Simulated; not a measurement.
# What HF and r²SCAN cost for GeSiH2Br2

GeSiH2Br2 (SMILES Br[Si][GeH2][Br]) has 6 atoms, and is taken here as neutral and with spin multiplicity 1. A run at the r²SCAN-D4/def2-SVP level (124 basis functions) finished in 3.0 s, on 2 threads of an Arm Neoverse V1. Every run below took under ten seconds.

Neighbour distances: Ge–Br 2.34 Å, Si–Br 2.27 Å, Ge–Si 2.42 Å, Ge–H 1.54 Å. Single points, run with an electronic-structure code. Each one ran with 2 threads of an Arm Neoverse V1.

| Method | Basis | Energy (hartree) | Wall time | Notes |
| --- | --- | --- | --- | --- |
| r²SCAN-D4 | def2-SVP (124 functions) | −7515.02800 | 3.0 s | no search from other starts |
| HF | STO-3G (65 functions) | −7427.91529 | 0.60 s |  |

No ratio is drawn from the two times, since the runs differ in settings.

The r²SCAN-D4/def2-SVP run was launched with `dft run input.yaml --threads 2 --pin off --max-ram 4350MiB --events-out events.jsonl --progress --plain --runs-dir runs`.

Each time is the wall time of a single run on a host shared with other jobs, which makes it rough. The program was a development build of December 2026, and later builds may differ in speed. Unless noted, its times include a search for a lower state from other starts. The results hold for the settings shown, and need not be converged.
